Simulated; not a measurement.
The cost of calculations on CO2Te

CO2Te (SMILES O=C1O[Te]1) has 4 atoms, and is taken here as neutral and with spin multiplicity 1. A run at the r²SCAN-D4/def2-SVP level (68 basis functions) finished in 2.4 s, on 1 thread of an Intel Xeon at 2.5 GHz (Skylake/Cascade Lake).

Neighbour distances: Te–O 2.29 Å, C–Te 2.45 Å, C–O 1.15 to 1.17 Å. Single points, computed with an electronic-structure code. Each one ran with 1 thread of an Intel Xeon at 2.5 GHz (Skylake/Cascade Lake).

Method     Basis                    Energy (hartree)  Wall time  Notes
r²SCAN-D4  def2-SVP (68 functions)  −456.38860        2.4 s      no search from other starts; core potential
HF         STO-3G (42 functions)    −6732.11476       1.1 s

No cost ratio is given, since the runs differ in settings.

The r²SCAN-D4/def2-SVP run was launched with:
    dft run input.yaml --threads 1 --pin off --max-ram 2610MiB --events-out events.jsonl --progress --plain --runs-dir runs

Times are wall-clock times, each measured once on a host shared with other jobs, which makes it rough. The times of the program are those of a development build of December 2026. Unless noted, its times include a search for a lower state from other starts. The results hold for the settings shown, and need not be converged.
